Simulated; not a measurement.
# Zr2OF2 at 2 levels of theory: results, times and hardware

The system is a crystal of composition Zr2OF2. A run at the r²SCAN level (5 atoms, 12×12×4 k mesh) finished in 29 s, on 1 thread of an Intel Xeon Platinum 8259CL (Cascade Lake). Every run below took under five minutes.

Cell: 5 atoms, space group P3m1, edges of 3.475, 3.475 and 7.576 Å, angles of 90°, 90° and 120°, 15.85 Å³ per atom. Single points with forces and stress, computed with an electronic-structure code. Settings: a 12×12×4 k mesh; no spin polarisation. Each run used 1 thread of an Intel Xeon Platinum 8259CL (Cascade Lake).

| Method | Basis | Gap (eV) | Pressure (GPa) | Largest force (eV/Å) | Wall time | Notes |
| --- | --- | --- | --- | --- | --- | --- |
| PBE | PAW, 420 eV | none | 0.0 | 0.003 | 1.7 min | also bands on a path, DOS, Bader charges, populations and fields on a grid |
| r²SCAN | PAW, 500 eV | none | −2.3 | 0.200 | 29 s |  |

No ratio is drawn from the two times, since the runs differ in settings.

The r²SCAN run was launched with `dft run input.yaml --threads 1 --pin off --max-ram 2560MiB --backend cpu --events-out ev --progress --plain --runs-dir out`.

Each time is the wall time of a single run on a shared host, where other jobs can slow it. The times of the program are those of a development build of December 2026. Results belong to these settings; their convergence is not shown here.
